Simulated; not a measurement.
Be2CoS4: results and run times by method

The system is a crystal of composition Be2CoS4. A run at the r²SCAN level (7 atoms, 10×10×10 k mesh) needed 80 s, on 1 thread of an Intel Xeon Platinum 8488C (Sapphire Rapids).

Cell: 7 atoms, space group I4/mmm, edges of 5.634 Å, angles of 131.8°, 131.8° and 70.6°, 13.93 Å³ per atom. Single points with forces, stress and populations, run with an electronic-structure code. Settings: spin-polarised. Hardware for each run: 1 thread of an Intel Xeon Platinum 8488C (Sapphire Rapids).

Method  Basis        k mesh    Gap (eV)  Pressure (GPa)  Largest force (eV/Å)  Net moment (μB)  Wall time
PBE     PAW, 420 eV  6×6×6     none      0.0             0.010                 1.38             12 s
r²SCAN  PAW, 500 eV  10×10×10  none      0.3             –                     1.78             80 s

No ratio is drawn from the two times, since the runs differ in settings.

The r²SCAN run was launched with:
    dft run input.yaml --threads 1 --pin off --max-ram 2560MiB --backend cpu --events-out ev --progress --plain --runs-dir out

Times are wall-clock times, each measured once on a shared host, where other jobs can slow it. The times of the program are those of a development build of December 2026. With spin, its times can include a search for a lower state. Some runs may not have reached the lowest state. The results hold for the settings shown, and need not be converged.
